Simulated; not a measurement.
# The cost of calculations on W31S64

The system is a supercell of composition W31S64 with a charge of −3 per cell. A run at the HSE06 level (95 atoms, 1×1×1 shifted k mesh) took 3.4 min, on one NVIDIA H100 GPU and 4 threads of an AMD EPYC 7R13 (Zen 3), building on an earlier run. Every run below took under five minutes.

Cell: 95 atoms, edges of 12.508, 12.508 and 12.165 Å, angles of 90°, 90° and 120°, 17.35 Å³ per atom. Single points with forces, run with an electronic-structure code. Settings: spin-polarised; total moment held. Each run used one NVIDIA H100 GPU and 4 threads of an AMD EPYC 7R13 (Zen 3).

| Method | Basis | k mesh | Gap (eV) | Largest force (eV/Å) | Net moment (μB) | Wall time | Notes |
| --- | --- | --- | --- | --- | --- | --- | --- |
| PBE | PAW (an earlier set), 420 eV | 2×2×2 shifted | 0.11 | 0.087 | 1.00 | 40 s | started from an earlier run; also populations, field gradients and analysis of states |
| r²SCAN | PAW (an earlier set), 500 eV | 1×1×1 shifted | 0.27 | 0.301 | 1.00 | 7.6 s |  |
| HSE06 | PAW (an earlier set), 420 eV | 1×1×1 shifted | – | 0.542 | – | 3.4 min | started from an earlier run; also populations, field gradients and analysis of states |

No ratio to PBE is drawn for r²SCAN or HSE06, since the runs differ in settings. At one k point in this cell, the results of HSE06 may be off.

Times are wall-clock times, each measured once on a host shared with other jobs, which makes it rough. Other jobs may have used the GPU too. The program was a development build of December 2026, and later builds may differ in speed. With spin, its times can include a search for a lower state. Gaps lie between the cell's highest filled and lowest empty level on the k mesh. The results hold for the settings shown, and need not be converged.
